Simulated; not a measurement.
AlN2H6SF at 2 levels of theory: results, times and hardware

AlN2H6SF has 11 atoms, and is taken here as neutral and with spin multiplicity 1. A geometry optimisation at the PBE0/def2-SVP level (108 basis functions) took 52 s, on 2 threads of an Arm Neoverse V2. Every run below took under a minute.

Neighbour distances at the start include: Al–S 2.25 Å, Al–N 1.77 Å, S–H 1.35 Å, F–H 0.93 Å. No bond of normal length joins AlN2H5S and HF, which come within 2.59 Å. Geometry optimisation, computed with an electronic-structure code. Settings: def2-SVP (108 functions). PBE0 took 52 s on 2 threads of an Arm Neoverse V2. Result: energy −852.87318 hartree, dipole 1.20 D.

Neighbour distances at the start include: Al–S 2.25 Å, Al–N 1.78 to 1.79 Å, S–H 1.36 Å, F–H 0.93 Å. No bond of normal length joins AlN2H5S and HF, which come within 2.66 Å. Geometry optimisation, computed with an electronic-structure code. Settings: 6-31G* (95 functions). PBE-D4 took 58 s on 2 threads of an Intel Xeon Platinum 8488C (Sapphire Rapids). Result: energy −853.19119 hartree, dipole 5.06 D.

The PBE0/def2-SVP run was launched with:
    dft run input.yaml --threads 2 --pin off --max-ram 3072MiB --backend cpu --events-out ev --progress --plain --runs-dir out

Each time is the wall time of a single run on a host shared with other jobs, which makes it rough. The times of the program are those of a development build of December 2026. Unless noted, its times include a search for a lower state from other starts. Results belong to these settings; their convergence is not shown here.
